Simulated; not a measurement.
# The cost of calculations on Y5Pt3

The system is a crystal of composition Y5Pt3. A run at the r²SCAN level (16 atoms, 5×5×6 k mesh) finished in 3.2 min, on 1 thread of an Arm Neoverse V1. Every run below took under five minutes.

Cell: 16 atoms, space group P6_3/mcm, edges of 8.454, 8.454 and 6.189 Å, angles of 90°, 90° and 120°, 23.94 Å³ per atom. Single points with forces and stress, computed with an electronic-structure code. Settings: no spin polarisation.

| Method | Basis | k mesh | Gap (eV) | Pressure (GPa) | Largest force (eV/Å) | Wall time | Hardware | Notes |
| --- | --- | --- | --- | --- | --- | --- | --- | --- |
| PBE | PAW, 420 eV | 3×3×4 | none | 0.9 | 0.105 | 21 s | 1 thread, Intel Xeon Platinum 8488C (Sapphire Rapids) |  |
| r²SCAN | PAW, 500 eV | 5×5×6 | none | −0.1 | 0.019 | 3.2 min | 1 thread, Arm Neoverse V1 | also populations and field gradients |

No cost ratio is given, since the runs differ in hardware and settings.

The r²SCAN run was launched with `dft run input.yaml --threads 1 --pin off --max-ram 2560MiB --backend cpu --events-out ev --progress --plain --runs-dir out`.

Each time is the wall time of a single run on a host shared with other jobs, which makes it rough. The times of the program are those of a development build of December 2026. Results belong to these settings; their convergence is not shown here.
